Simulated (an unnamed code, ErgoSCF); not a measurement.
# C8H18 at 2 levels of theory: results, times and hardware

C8H18 has 26 atoms, and is taken here with a charge of +1 and with spin multiplicity 2. A run at the HSE06/6-31G level (108 basis functions) took 42 s in the unnamed code, on 1 thread of an Intel Xeon Platinum 8488C (Sapphire Rapids).

Neighbour distances: C–C 1.52 to 1.55 Å, C–H 1.09 to 1.10 Å. Single point, computed with the unnamed code. Settings: 6-31G (108 functions); unrestricted. HSE06 took 42 s on 1 thread of an Intel Xeon Platinum 8488C (Sapphire Rapids). Result: energy −314.84412 hartree.

The geometry is the same as above. Single point, computed with ErgoSCF 3.8. Settings: pcseg-0 (108 functions); unrestricted. KT2 took 3.5 min on 1 thread of an Arm Neoverse N1. Result: energy −320.03417 hartree.

The HSE06/6-31G run was launched with `dft run molecule.yaml --threads 1 --pin off --max-ram 3480MiB --events-out events.jsonl --progress --plain --runs-dir runs`.

Each time is the wall time of a single run on a shared host, where other jobs can slow it. The unnamed code was a development build of December 2026, and later builds may differ in speed. Unless noted, its times include a search for a lower state from other starts. The results hold for the settings shown, and need not be converged.
